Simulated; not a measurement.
SiAsH5O: results and run times by method

SiAsH5O (SMILES O[AsH][SiH3]) has 8 atoms, and is taken here as neutral and with spin multiplicity 3, which need not be its ground state. A run at the LC-ωPBE/x2c-TZVPPall level (191 basis functions) needed 20 s, on 2 threads of an Arm Neoverse V1.

Neighbour distances include: Si–As 2.37 Å, As–O 1.81 Å, As–H 1.53 Å, Si–H 1.48 to 1.49 Å. Single points with forces, computed with an electronic-structure code. Settings: unrestricted. Each run used 2 threads of an Arm Neoverse V1.

Method     Basis                         Energy (hartree)  Dipole (D)  Wall time
revPBE-D4  ANO-RCC-VTZP (177 functions)  −2628.87662       1.06        19 s
LC-ωPBE    x2c-TZVPPall (191 functions)  −2628.64918       0.99        20 s

No cost ratio is given, since the runs differ in settings.

The LC-ωPBE/x2c-TZVPPall run was launched with:
    dft run in.yaml --threads 2 --pin off --events-out ev --progress --plain --max-ram 4352MiB

Times are wall-clock times, each measured once on a host shared with other jobs, which makes it rough. The program was a development build of December 2026, and later builds may differ in speed. Unless noted, its times include a search for a lower state from other starts. The results hold for the settings shown, and need not be converged.
